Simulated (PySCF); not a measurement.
What HF and mPW1PW91 cost for C7H10

C7H10 (SMILES C1=CCC2CC2C1) has 17 atoms, and is taken here as neutral and with spin multiplicity 1. An NMR calculation at the mPW1PW91/pcSseg-1 level (169 basis functions) needed 23 s in PySCF, on 1 thread of an Arm Neoverse N1. Every run below took under a minute.

Neighbour distances: C–C 1.33 to 1.52 Å, C–H 1.08 to 1.10 Å. NMR calculation, run with PySCF 2.14.0 (with in-house routines). Settings: pcSseg-1 (169 functions); density fitting; continuum solvent, water. mPW1PW91 took 23 s on 1 thread of an Arm Neoverse N1. Result: mean C shielding 135.0 ppm, mean H shielding 29.17 ppm, HOMO–LUMO gap 7.57 eV.

The geometry is the same as above. Single point, run with PySCF 2.14.0 (with in-house routines). Settings: 6-311G** (186 functions); density fitting; continuum solvent, water. HF took 6.5 s on 1 thread of an Arm Neoverse N1. Result: energy −270.91612 hartree, HOMO–LUMO gap 13.55 eV, dipole 0.39 D.

Times are wall-clock times, each measured once on a host shared with other jobs, which makes it rough. Results belong to these settings; their convergence is not shown here.
